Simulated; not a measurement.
# How long does CCSD(T) take for ZnAlH3O2?

ZnAlH3O2 (SMILES [OH][Al]([OH])[ZnH]) has 7 atoms, and is taken here as neutral and with spin multiplicity 1. A run at the CCSD(T)/def2-TZVP level (165 basis functions) finished in 26 s, on 2 threads of an Intel Xeon 6975P-C (Granite Rapids). Every run below took under a minute.

Neighbour distances: Zn–Al 2.41 Å, Al–O 1.72 to 1.73 Å, Zn–H 1.57 Å, O–H 0.96 to 0.97 Å. Single points, run with an electronic-structure code. Hardware for each run: 2 threads of an Intel Xeon 6975P-C (Granite Rapids).
- PBE0 (def2-TZVPD, 201 functions; also forces): 4.2 s; energy −2173.73615 hartree, HOMO–LUMO gap 5.34 eV, dipole 1.51 D
- CCSD(T) (def2-TZVP, 165 functions; 12 frozen orbitals): 26 s; energy −2172.56496 hartree, correlation energy −1.19291 hartree

No ratio is drawn from the two times, since the runs differ in settings.

Another geometry was used too. Neighbour distances: Zn–Al 2.38 Å, Al–O 1.65 to 1.71 Å, Zn–H 1.55 Å, O–H 0.95 to 0.96 Å. Single point, computed with an electronic-structure code. Settings: def2-SVP (92 functions); no search from other starts. r²SCAN-D4 took 0.87 s on 2 threads of an Intel Xeon 6975P-C (Granite Rapids). Result: energy −2173.58588 hartree, HOMO–LUMO gap 4.22 eV.

The CCSD(T)/def2-TZVP run was launched with `dft run input.yaml --threads 2 --pin off --max-ram 4350MiB --events-out events.jsonl --progress --plain --runs-dir runs`.

Times are wall-clock times, each measured once on a shared host, where other jobs can slow it. The times of the program are those of a development build of December 2026. Unless noted, its times include a search for a lower state from other starts. Results belong to these settings; their convergence is not shown here.
